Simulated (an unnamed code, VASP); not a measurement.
# How long does B3LYP take for MgTi?

The system is a crystal of composition MgTi. A run at the B3LYP level (2 atoms, 2×2×2 k mesh) finished in 3.8 min in VASP, with 1 MPI rank on an AMD EPYC 7R13 (Zen 3).

Cell: 2 atoms, space group Pm-3m, edges of 3.356 Å, angles of 90°, 18.90 Å³ per atom. Single points, computed with VASP 6.6.1. Settings: plane waves to 520 eV with PAW (Mg, Ti_sv); no spin polarisation.
- PBE (4×4×4 mesh; also fields on a grid): 7.2 s with 1 MPI rank on an Intel Xeon Platinum 8259CL (Cascade Lake); no gap, pressure 5.6 GPa
- r²SCAN (4×4×4 mesh): 42 s with 1 MPI rank on an Intel Xeon Platinum 8559C (Emerald Rapids); no gap, pressure −0.6 GPa
- B3LYP (2×2×2 mesh): 3.8 min with 1 MPI rank on an AMD EPYC 7R13 (Zen 3); gap 1.19 eV, pressure −2.8 GPa

No ratio to PBE is drawn for r²SCAN or B3LYP, since the runs differ in hardware and settings. The times of r²SCAN and B3LYP include a first step with PBE, which took 13 s and 6.8 s. A busy host probably lengthened the run of r²SCAN.

Starting cell: 2 atoms, space group Pm-3m, edges of 3.410 Å, angles of 90°, 19.82 Å³ per atom. Relaxations of cell and atoms, run with the unnamed code. Settings: a 16×16×16 k mesh; no spin polarisation.
- PBE (plane waves to 420 eV with PAW): relaxed volume 18.96 Å³/atom, no gap
- r²SCAN (plane waves to 500 eV with PAW): relaxed volume 18.77 Å³/atom, no gap

Each step of the B3LYP run was launched with `mpirun -np 1 vasp_std > vasp.out`.

Times are wall-clock times, each measured once on a shared host, where other jobs can slow it. Gaps are read on the k mesh, which can miss the band edges. The 2×2×2 and 4×4×4 meshes are coarse, and a denser one would cost more. Results belong to these settings; their convergence is not shown here.
